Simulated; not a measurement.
AlBNH5: results and run times by method

AlBNH5 has 8 atoms, and is taken here as neutral and with spin multiplicity 1. A run at the CCSD(T)/def2-TZVPP level (174 basis functions) needed 21 s, on 2 threads of an Intel Xeon Platinum 8259CL (Cascade Lake). Every run below took under a minute.

Neighbour distances: Al–N 2.16 Å, Al–B 2.15 Å, N–H 1.01 to 1.02 Å, B–H 1.21 Å. Single points, computed with an electronic-structure code. Settings: def2-TZVPP (174 functions). Each run used 2 threads of an Intel Xeon Platinum 8259CL (Cascade Lake).

Method     Energy (hartree)  Correlation energy (hartree)  HOMO–LUMO gap (eV)  Wall time  Notes
PBE-D4     −324.74977        –                             –                   2.0 s
r²SCAN-D4  −324.91624        –                             –                   3.4 s
B3LYP-D4   −325.04268        –                             –                   2.5 s
PBE0-D4    −324.78301        –                             2.56                2.6 s
ωB97M-V    −324.93407        –                             –                   7.0 s
CCSD(T)    −324.38373        −0.45722                      –                   21 s       7 frozen orbitals

At the same numerical settings on the same kind of machine, r²SCAN-D4 took about 1.7 times as long as PBE-D4, ωB97M-V about 3.5 times and CCSD(T) about 11 times.

The CCSD(T) run was launched with:
    dft run in.yaml --threads 2 --pin off --events-out ev --progress --plain --max-ram 4352MiB

Each time is the wall time of a single run on a shared host, where other jobs can slow it. The program was a development build of December 2026, and later builds may differ in speed. Unless noted, its times include a search for a lower state from other starts. Results belong to these settings; their convergence is not shown here.
